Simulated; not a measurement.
# Timings for Ga13Sb14H34: PBE, B3LYP and more

Ga13Sb14H34 has 61 atoms, and is taken here with a charge of +1 and with spin multiplicity 1. A run at the B3LYP-D4/def2-SVP level (950 basis functions) took 19 s, on one NVIDIA H100 GPU and 10 threads of an AMD EPYC 7R13 (Zen 3), building on an earlier run.

Neighbour distances: Ga–Sb 2.63 to 2.76 Å, Sb–H 1.71 to 1.72 Å, Ga–H 1.57 to 1.58 Å. Single points, run with an electronic-structure code. Settings: def2-SVP (950 functions); no search from other starts; density fitting; core potential; started from an earlier run. Hardware for each run: one NVIDIA H100 GPU and 10 threads of an AMD EPYC 7R13 (Zen 3).

| Method | Energy (hartree) | HOMO–LUMO gap (eV) | Wall time | Notes |
| --- | --- | --- | --- | --- |
| PBE-D4 | −28400.45004 | 2.30 | 6.0 s |  |
| r²SCAN-D4 | −28405.49116 | 2.56 | 9.0 s | also forces |
| B3LYP-D4 | −28406.21970 | 3.47 | 19 s | also forces |
| PBE0-D4 | −28401.19281 | 3.75 | 13 s |  |

No ratio to PBE-D4 is drawn for r²SCAN-D4, B3LYP-D4 or PBE0-D4, because of different settings or a start from an earlier run.

The B3LYP-D4 run was launched with `dft run in.yaml --threads 10 --pin off --events-out ev --progress --plain --max-ram 110592MiB --backend cuda --devices 0, --max-vram 75GiB`.

Each time is the wall time of a single run on a shared host, where other jobs can slow it. The program was a development build of December 2026, and later builds may differ in speed. Results belong to these settings; their convergence is not shown here.
